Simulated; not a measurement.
How long does CCSD(T) take for AsP3?

AsP3 has 4 atoms, and is taken here with a charge of +1 and with spin multiplicity 2. A run at the CCSD(T)/def2-TZVPP level (174 basis functions) needed 2.3 min, on 4 threads of an Arm Neoverse V1, building on an earlier run. Every run below took under five minutes.

Neighbour distances: As–P 2.32 Å, P–P 2.22 Å. Single points, computed with an electronic-structure code. Settings: unrestricted; no search from other starts; started from an earlier run. Each one ran with 4 threads of an Arm Neoverse V1.

Method     Basis                       Energy (hartree)  Correlation energy (hartree)  Wall time  Notes
PBE-D4     def2-TZVP (159 functions)   −3258.92089       –                             6.5 s
r²SCAN-D4  def2-TZVP (159 functions)   −3259.61746       –                             18 s
PBE0-D4    def2-TZVP (159 functions)   −3259.05285       –                             12 s
CCSD(T)    def2-TZVPP (174 functions)  −3256.90228       −0.72451                      2.3 min    24 frozen orbitals

No ratio to PBE-D4/def2-TZVP is drawn for r²SCAN-D4/def2-TZVP, PBE0-D4/def2-TZVP or CCSD(T)/def2-TZVPP, because of different settings or a start from an earlier run.

The CCSD(T)/def2-TZVPP run was launched with:
    dft run in.yaml --threads 4 --pin off --events-out ev --progress --plain --max-ram 3916MiB

Each time is the wall time of a single run on a host shared with other jobs, which makes it rough. The times of the program are those of a development build of December 2026. Results belong to these settings; their convergence is not shown here.
